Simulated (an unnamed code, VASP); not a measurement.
# In8Al2N10 at 2 levels of theory: results, times and hardware

The system is an interface cell of composition In8Al2N10. A run at the HSE06 level (20 atoms, 4×4×1 k mesh) finished in 10 s in the unnamed code, on one NVIDIA GB300 GPU and 8 threads of an Arm Neoverse V2.

Cell: 20 atoms, edges of 3.537, 3.537 and 27.442 Å, angles of 90°, 90° and 120°. Single point with forces, populations and analysis of states, computed with the unnamed code. Settings: plane waves to 420 eV with PAW; a 4×4×1 k mesh; no spin polarisation. HSE06 took 10 s on one NVIDIA GB300 GPU and 8 threads of an Arm Neoverse V2. Result: gap 0.76 eV, largest force 0.307 eV/Å.

The cell is the same as above. Single point with forces, stress and fields on a grid, run with VASP 6.6.1. Settings: plane waves to 520 eV with PAW (Al, In_d, N); a 6×6×1 k mesh; no spin polarisation. PBEsol result: gap 0.03 eV, largest force 0.029 eV/Å.

The HSE06 run was launched with `dft run in.yaml --threads 8 --pin off --max-ram 118750MiB --runs-dir r --events-out ev --progress --plain --backend cuda --devices 0,`.

Each time is the wall time of a single run on a shared host, where other jobs can slow it. Other jobs may have used the GPU too. The unnamed code was a development build of December 2026, and later builds may differ in speed. Gaps lie between the cell's highest filled and lowest empty level on the k mesh. The results hold for the settings shown, and need not be converged.
